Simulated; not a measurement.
# WHOClF4: results and run times by method

WHOClF4 has 8 atoms, and is taken here with a charge of +1 and with spin multiplicity 2. A run at the PBE0/def2-SVPD level (185 basis functions) took 16 s, on 2 threads of an AMD EPYC 9R45 (Zen 5). Every run below took under a minute.

Neighbour distances: W–Cl 2.29 Å, W–F 1.85 to 1.86 Å, W–O 1.82 Å, O–H 0.96 Å. Single point, computed with an electronic-structure code. Settings: def2-SVPD (185 functions); unrestricted; core potential. PBE0 took 16 s on 2 threads of an AMD EPYC 9R45 (Zen 5). Result: energy −1001.20339 hartree.

Another geometry was used too. Neighbour distances: W–Cl 2.18 Å, W–F 1.77 to 1.79 Å, W–O 1.76 Å, O–H 0.92 Å. The geometry need not be a minimum. Single point, computed with an electronic-structure code. Settings: def2-mTZVPP (188 functions); unrestricted; core potential. ωB97X took 27 s on 4 threads of an Arm Neoverse V1. Result: energy −1002.34613 hartree.

The PBE0/def2-SVPD run was launched with `dft run input.yaml --threads 2 --pin off --max-ram 5220MiB --events-out events.jsonl --progress --plain --runs-dir runs`.

Times are wall-clock times, each measured once on a host shared with other jobs, which makes it rough. The program was a development build of December 2026, and later builds may differ in speed. Unless noted, its times include a search for a lower state from other starts. Results belong to these settings; their convergence is not shown here.
